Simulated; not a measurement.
# InB10: results and run times by method

InB10 has 11 atoms, and is taken here with a charge of +1 and with spin multiplicity 1. A run at the CCSD(T)/def2-SVP level (166 basis functions) finished in 76 s, on 4 threads of an Arm Neoverse V2, building on an earlier run.

Neighbour distances: In–B 2.45 Å, B–B 1.56 to 2.01 Å. Single points, run with an electronic-structure code. Settings: no search from other starts; core potential; started from an earlier run. Each one ran with 4 threads of an Arm Neoverse V2.

| Method | Basis | Energy (hartree) | Correlation energy (hartree) | HOMO–LUMO gap (eV) | Wall time | Notes |
| --- | --- | --- | --- | --- | --- | --- |
| PBE-D4 | def2-TZVP (360 functions) | −437.84945 | – | 0.88 | 9.0 s | also forces |
| r²SCAN-D4 | def2-TZVP (360 functions) | −438.12267 | – | 1.08 | 15 s |  |
| HF | def2-TZVP (360 functions) | −435.54488 | – | 6.53 | 11 s |  |
| PBE0-D4 | def2-TZVP (360 functions) | −437.86693 | – | 2.25 | 13 s |  |
| r²SCANh-D4 | def2-TZVP (360 functions) | −438.09470 | – | 1.59 | 20 s |  |
| ωB97X-V | def2-TZVP (360 functions) | −438.08329 | – | 5.83 | 28 s |  |
| MP2 | def2-TZVP (360 functions) | −436.74766 | −1.20277 | – | 19 s | 14 frozen orbitals |
| CCSD(T) | def2-SVP (166 functions) | −436.26093 | −0.97873 | – | 76 s | 14 frozen orbitals |

No ratio to PBE-D4/def2-TZVP is drawn for the higher levels, since the runs differ in settings.

The CCSD(T)/def2-SVP run was launched with `dft run in.yaml --threads 4 --pin off --events-out ev --progress --plain --max-ram 4787MiB`.

Times are wall-clock times, each measured once on a shared host, where other jobs can slow it. The program was a development build of December 2026, and later builds may differ in speed. Results belong to these settings; their convergence is not shown here.
